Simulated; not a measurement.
# How long does PBE0 take for Ga2PCl3?

Ga2PCl3 has 6 atoms, and is taken here with a charge of −1 and with spin multiplicity 2. A run at the PBE0-D4/def2-TZVPD level (289 basis functions) finished in 54 s, on 4 threads of an Arm Neoverse N1. Every run below took under five minutes.

Neighbour distances: Ga–Ga 2.80 Å, Ga–Cl 2.13 to 2.40 Å, Ga–P 2.21 Å. Single points, run with an electronic-structure code. Settings: def2-TZVPD (289 functions); unrestricted; no search from other starts. Hardware for each run: 4 threads of an Arm Neoverse N1.

| Method | Energy (hartree) | Wall time | Notes |
| --- | --- | --- | --- |
| PBE-D4 | −5570.67597 | 19 s | started from an earlier run |
| LC-ωPBE | −5570.93669 | 76 s | started from an earlier run |
| PBE0-D4 | −5570.88072 | 54 s |  |

No ratio to PBE-D4 is drawn for LC-ωPBE or PBE0-D4, because of different settings or a start from an earlier run. The highest filled level lies above zero in at least one run, where the extra charge is then held only by the finite basis.

The PBE0-D4 run was launched with `dft run in.yaml --threads 4 --pin off --events-out ev --progress --plain --max-ram 4787MiB`.

Each time is the wall time of a single run on a host shared with other jobs, which makes it rough. The program was a development build of December 2026, and later builds may differ in speed. The results hold for the settings shown, and need not be converged.
